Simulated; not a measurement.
Timings for LiSiNH: HF and r²SCAN

LiSiNH (SMILES [Li-]1[N][SiH+]1) has 4 atoms, and is taken here as neutral and with spin multiplicity 2. A run at the r²SCAN-D4/def2-SVP level (46 basis functions) took 3.9 s, on 1 thread of an Intel Xeon at 2.5 GHz (Skylake/Cascade Lake).

Neighbour distances: Si–N 1.61 Å, Li–Si 2.74 Å, Li–N 1.74 Å, Si–H 1.50 Å. Single points, computed with an electronic-structure code. Settings: unrestricted. Hardware for each run: 1 thread of an Intel Xeon at 2.5 GHz (Skylake/Cascade Lake).

Method     Basis                    Energy (hartree)  Wall time  Notes
r²SCAN-D4  def2-SVP (46 functions)  −352.10804        3.9 s      no search from other starts
HF         STO-3G (20 functions)    −347.18695        1.0 s

No cost ratio is given, since the runs differ in settings. ⟨S²⟩ of the unrestricted determinant reaches 0.98, against 0.75 for a pure spin state.

The r²SCAN-D4/def2-SVP run was launched with:
    dft run input.yaml --threads 1 --pin off --max-ram 2610MiB --events-out events.jsonl --progress --plain --runs-dir runs

Each time is the wall time of a single run on a host shared with other jobs, which makes it rough. The program was a development build of December 2026, and later builds may differ in speed. Unless noted, its times include a search for a lower state from other starts. Results belong to these settings; their convergence is not shown here.
